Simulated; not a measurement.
# C5H6O2: results and run times by method

C5H6O2 (SMILES C=C(C=O)CC=O) has 13 atoms, and is taken here as neutral and with spin multiplicity 1. A run at the CCSD(T)/def2-SVP level (128 basis functions) needed 24 s, on 2 threads of an Intel Xeon at 2.7 GHz. Every run below took under a minute.

Neighbour distances: C–O 1.21 Å, C–C 1.35 to 1.51 Å, C–H 1.09 to 1.12 Å. Single points, run with an electronic-structure code. Each run used 2 threads of an Intel Xeon at 2.7 GHz.

| Method | Basis | Energy (hartree) | Correlation energy (hartree) | Wall time | Notes |
| --- | --- | --- | --- | --- | --- |
| MP2 | def2-TZVPP (301 functions) | −343.91041 | −1.25499 | 12 s | 7 frozen orbitals |
| CCSD(T) | def2-SVP (128 functions) | −343.36378 | −1.10452 | 24 s | 7 frozen orbitals |

No cost ratio is given, since the runs differ in settings.

Another geometry was used too. Neighbour distances: C–O 1.20 Å, C–C 1.33 to 1.51 Å, C–H 1.08 to 1.11 Å. Single point, run with an electronic-structure code. Settings: def2-SVP (128 functions); no search from other starts. r²SCAN-D4 took 2.4 s on 2 threads of an Intel Xeon at 2.7 GHz. Result: energy −344.09732 hartree.

The CCSD(T)/def2-SVP run was launched with `dft run input.yaml --threads 2 --pin off --max-ram 4350MiB --events-out events.jsonl --progress --plain --runs-dir runs`.

Times are wall-clock times, each measured once on a shared host, where other jobs can slow it. The times of the program are those of a development build of December 2026. Unless noted, its times include a search for a lower state from other starts. Results belong to these settings; their convergence is not shown here.
